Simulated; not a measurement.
# The cost of calculations on GaH5O2

GaH5O2 has 8 atoms, and is taken here as neutral and with spin multiplicity 1. A geometry optimisation at the B3LYP/def2-SVP level (85 basis functions) finished in 45 s, on 2 threads of an Arm Neoverse N1. Every run below took under a minute.

Neighbour distances at the start: Ga–O 1.80 Å, Ga–H 1.56 to 1.57 Å, O–H 0.97 to 0.99 Å. No bond of normal length joins GaH3O and H2O, which come within 1.87 Å. Geometry optimisation, computed with an electronic-structure code. Settings: def2-SVP (85 functions). B3LYP took 45 s on 2 threads of an Arm Neoverse N1. Result: energy −2078.02342 hartree, dipole 3.02 D.

Neighbour distances at the start: Ga–O 1.81 Å, Ga–H 1.57 Å, O–H 0.97 to 0.99 Å. No bond of normal length joins GaH3O and H2O, which come within 1.87 Å. Geometry optimisation, computed with an electronic-structure code. Settings: def2-SVP (85 functions). PBE took 28 s on 2 threads of an Intel Xeon Platinum 8259CL (Cascade Lake). Result: energy −2077.51141 hartree, dipole 1.41 D.

The B3LYP run was launched with `dft run input.yaml --threads 2 --pin off --max-ram 3072MiB --backend cpu --events-out ev --progress --plain --runs-dir out`.

Times are wall-clock times, each measured once on a shared host, where other jobs can slow it. The program was a development build of December 2026, and later builds may differ in speed. Unless noted, its times include a search for a lower state from other starts. Results belong to these settings; their convergence is not shown here.
